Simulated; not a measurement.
# The cost of calculations on HfHSeCl3

HfHSeCl3 has 6 atoms, and is taken here with a charge of −1 and with spin multiplicity 2. A run at the ωB97X-V/def2-TZVP level (205 basis functions) took 2.8 min, on 4 threads of an Arm Neoverse V2. Every run below took under five minutes.

Neighbour distances: Hf–Se 2.55 Å, Hf–Cl 2.32 Å, Se–H 1.48 Å. Single point, computed with an electronic-structure code. Settings: def2-TZVP (205 functions); unrestricted; core potential. ωB97X-V took 2.8 min on 4 threads of an Arm Neoverse V2. Result: energy −3830.67701 hartree.

Another geometry was used too. Neighbour distances: Hf–Se 2.54 Å, Hf–Cl 2.34 Å, Se–H 1.54 Å. The geometry need not be a minimum. Single point, run with an electronic-structure code. Settings: def2-mTZVPP (158 functions); unrestricted; core potential. SVWN5 took 11 s on 4 threads of an Arm Neoverse V2. Result: energy −3823.14836 hartree.

The ωB97X-V/def2-TZVP run was launched with `dft run in.yaml --threads 4 --pin off --events-out ev --progress --plain --max-ram 10444MiB`.

Times are wall-clock times, each measured once on a host shared with other jobs, which makes it rough. The program was a development build of December 2026, and later builds may differ in speed. Unless noted, its times include a search for a lower state from other starts. Results belong to these settings; their convergence is not shown here.
